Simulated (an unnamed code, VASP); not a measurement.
# What r²SCAN cost for KNa4Cl5

The system is a crystal of composition KNa4Cl5. A relaxation of cell and atoms at the r²SCAN+rVV10 level (10 atoms, 8×8×8 k mesh) took 2.5 min in the unnamed code, on 4 threads of an Arm Neoverse V2.

Starting cell: 10 atoms, space group Immm, edges of 10.764 Å, angles of 158.4°, 148.7° and 38.3°, 23.78 Å³ per atom. Relaxation of cell and atoms, computed with the unnamed code. Further output: fields on a grid. Settings: plane waves to 500 eV with PAW; an 8×8×8 k mesh; no spin polarisation. r²SCAN+rVV10 took 2.5 min on 4 threads of an Arm Neoverse V2. Result: relaxed volume 23.43 Å³/atom, gap 5.78 eV.

The cell is the same as at the start above. Single point with forces and stress, run with VASP 6.6.1. Settings: plane waves to 500 eV with PAW (Cl, K_sv, Na_pv); a 6×6×6 k mesh; no spin polarisation. PBEsol result: gap 4.89 eV, pressure 0.0 GPa, largest force 0.012 eV/Å.

The r²SCAN+rVV10 run was launched with `dft run input.yaml --threads 4 --pin off --max-ram 4608MiB --backend cpu --events-out ev --progress --plain --runs-dir out`.

Each time is the wall time of a single run on a host shared with other jobs, which makes it rough. The times of the unnamed code are those of a development build of December 2026. Gaps are read on the k mesh, which can miss the band edges. Results belong to these settings; their convergence is not shown here.
